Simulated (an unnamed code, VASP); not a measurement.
Cs2NaBr3: PBEsol and r²SCAN

The system is a crystal of composition Cs2NaBr3. A relaxation of cell and atoms at the r²SCAN+rVV10 level (6 atoms, 6×6×2 k mesh) took 54 min in VASP, with 1 MPI rank on an Intel Xeon.

Starting cell: 6 atoms, space group P-4m2, edges of 4.821, 4.821 and 10.295 Å, angles of 90°, 39.88 Å³ per atom. Relaxation of cell and atoms, computed with VASP 6.6.1. Settings: plane waves to 600 eV with PAW (Br, Cs_sv, Na_pv); a 6×6×2 k mesh; no spin polarisation. r²SCAN+rVV10 took 54 min with 1 MPI rank on an Intel Xeon. Result: relaxed volume 39.75 Å³/atom, gap 3.40 eV.

The time of r²SCAN+rVV10 includes a first step with PBE, which took 96 s.

Starting cell: 6 atoms, space group P-4m2, edges of 4.754, 4.754 and 10.428 Å, angles of 90°, 39.27 Å³ per atom. Relaxation of cell and atoms, run with the unnamed code. Settings: plane waves to 420 eV with PAW; a 4×4×2 k mesh; no spin polarisation; PBEsol. Result: relaxed volume 39.88 Å³/atom, gap 2.84 eV.

Each step of the r²SCAN+rVV10 run was launched with:
    mpirun -np 1 vasp_std > vasp.out

Each time is the wall time of a single run on a host shared with other jobs, which makes it rough. Gaps are read on the k mesh, which can miss the band edges. The results hold for the settings shown, and need not be converged.
